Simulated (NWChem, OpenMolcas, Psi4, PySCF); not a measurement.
# SiPH5O2: results and run times by method

SiPH5O2 (SMILES O[SiH2]OP) has 9 atoms, and is taken here as neutral and with spin multiplicity 3, which need not be its ground state. A run at the CCSD(T)/6-31G* level (74 basis functions) needed 94 s in Psi4, on 1 thread of an Intel Xeon Platinum 8259CL (Cascade Lake).

Neighbour distances include: P–O 1.65 Å, Si–O 1.64 to 1.65 Å, P–H 1.42 Å, Si–H 1.47 to 1.49 Å. Single points, run with Psi4 1.11. Settings: 6-31G* (74 functions); unrestricted.

| Method | Energy (hartree) | Correlation energy (hartree) | Dipole (D) | Wall time | Hardware | Notes |
| --- | --- | --- | --- | --- | --- | --- |
| PBE | −783.67323 | – | 1.33 | 39 s | 1 thread, Intel Xeon Platinum 8259CL (Cascade Lake) |  |
| SVWN5 | −780.62412 | – | 1.36 | 24 s | 1 thread, Intel Xeon Platinum 8259CL (Cascade Lake) |  |
| M06-L | −784.12583 | – | 1.41 | 71 s | 1 thread, Intel Xeon Platinum 8259CL (Cascade Lake) |  |
| r²SCAN | −784.02590 | – | 1.48 | 1.8 min | 1 thread, Intel Xeon Platinum 8259CL (Cascade Lake) | also forces |
| HF | −782.17586 | – | 2.10 | 10 s | 1 thread, Intel Xeon Platinum 8259CL (Cascade Lake) | also forces |
| B3LYP | −784.18643 | – | 1.47 | 40 s | 1 thread, Intel Xeon Platinum 8259CL (Cascade Lake) |  |
| M06-2X | −784.03500 | – | 1.77 | 87 s | 1 thread, Intel Xeon Platinum 8259CL (Cascade Lake) |  |
| ωB97M-V | −784.05007 | – | 1.55 | 7.0 min | 1 thread, Intel Xeon Platinum 8259CL (Cascade Lake) |  |
| B2PLYP | −783.73600 | – | – | 32 s | 1 thread, Intel Xeon Platinum 8259CL (Cascade Lake) | 12 frozen orbitals; density fitting for correlation |
| MP2 | −782.70059 | −0.52473 | – | 8.1 s | 1 thread, Intel Xeon Platinum 8259CL (Cascade Lake) | 12 frozen orbitals |
| MP3 | −782.72119 | −0.54534 | – | 5.4 s | 1 thread, Intel Xeon 6975P-C (Granite Rapids) | 12 frozen orbitals |
| CCSD(T) | −782.74981 | −0.57395 | – | 94 s | 1 thread, Intel Xeon Platinum 8259CL (Cascade Lake) | 12 frozen orbitals |

On like hardware and at like settings, M06-L took about 1.8 times as long as PBE, and ωB97M-V about 11 times. No ratio to PBE is drawn for some of the others, since the runs differ in hardware or settings. MP2 gives 91 % of the correlation energy of CCSD(T).

The geometry is the same as above. Single points, computed with PySCF 2.14.0. Settings: 6-31G* (74 functions); unrestricted. Each one ran with 1 thread of an Arm Neoverse V1.

| Method | Energy (hartree) | Dipole (D) | Notes |
| --- | --- | --- | --- |
| revPBE | −783.96908 | 1.32 |  |
| r²SCAN | −784.02591 | 1.48 |  |
| B3LYP | −784.18643 | 1.47 |  |
| B2PLYP | −783.73592 | – | 12 frozen orbitals |

The geometry is the same as above. Single points, run with OpenMolcas 26.06. Settings: 6-31G* (74 functions). Hardware for each run: 1 thread of an Intel Xeon Platinum 8259CL (Cascade Lake).

| Method | Energy (hartree) | Dipole (D) | Notes |
| --- | --- | --- | --- |
| PBE | −783.67323 | 1.33 | unrestricted |
| r²SCAN | −784.02590 | 1.48 | unrestricted |
| HF | −782.17586 | 2.10 | unrestricted |
| B3LYP | −784.18643 | 1.47 | unrestricted |
| CCSD(T) | −782.74978 | – | 12 frozen orbitals; restricted open-shell |

The geometry is the same as above. Single points, computed with NWChem 7.3.0. Settings: 6-31G* (74 functions); unrestricted. Each run used 1 thread of an Intel Xeon Platinum 8488C (Sapphire Rapids).

| Method | Energy (hartree) | Correlation energy (hartree) | Dipole (D) | Notes |
| --- | --- | --- | --- | --- |
| PBE | −783.67323 | – | 1.33 |  |
| HF | −782.17586 | – | 2.10 |  |
| B3LYP | −784.18643 | – | 1.47 |  |
| MP2 | −782.70059 | −0.52473 | – | 12 frozen orbitals |

On like hardware and at like settings, B3LYP took about as long as PBE. No ratio to PBE is drawn for MP2, since the runs differ in settings.

The CCSD(T) (Psi4) run was launched with `psi4 --qcschema input.json -n 1 --memory 2200MB`.

Times are wall-clock times, each measured once on a shared host, where other jobs can slow it. Results belong to these settings; their convergence is not shown here.
